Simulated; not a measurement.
# C5H4F3NS: results and run times by method

C5H4F3NS (SMILES Cc1csc(C(F)(F)F)n1) has 14 atoms, and is taken here as neutral and with spin multiplicity 1. A run at the CCSD(T)/def2-SVP level (164 basis functions) needed 3.1 min, on 2 threads of an Intel Xeon at 2.7 GHz.

Neighbour distances include: C–S 1.72 to 1.74 Å, C–F 1.34 to 1.35 Å, C–N 1.30 to 1.37 Å, C–C 1.38 to 1.50 Å. Single points, run with an electronic-structure code. Each run used 2 threads of an Intel Xeon at 2.7 GHz.

| Method | Basis | Energy (hartree) | Correlation energy (hartree) | Wall time | Notes |
| --- | --- | --- | --- | --- | --- |
| MP2 | def2-TZVPP (377 functions) | −944.10913 | −1.91263 | 48 s | 14 frozen orbitals |
| CCSD(T) | def2-SVP (164 functions) | −943.00041 | −1.59531 | 3.1 min | 14 frozen orbitals |

No cost ratio is given, since the runs differ in settings.

Another geometry was used too. Neighbour distances include: C–S 1.71 to 1.74 Å, C–F 1.33 to 1.35 Å, C–N 1.29 to 1.35 Å, C–C 1.37 to 1.49 Å. Single point, computed with an electronic-structure code. Settings: def2-SVP (164 functions); no search from other starts. r²SCAN-D4 took 6.3 s on 2 threads of an Intel Xeon at 2.7 GHz. Result: energy −944.59591 hartree, HOMO–LUMO gap 4.45 eV.

The CCSD(T)/def2-SVP run was launched with `dft run input.yaml --threads 2 --pin off --max-ram 5220MiB --events-out events.jsonl --progress --plain --runs-dir runs`.

Times are wall-clock times, each measured once on a shared host, where other jobs can slow it. The times of the program are those of a development build of December 2026. Unless noted, its times include a search for a lower state from other starts. The results hold for the settings shown, and need not be converged.
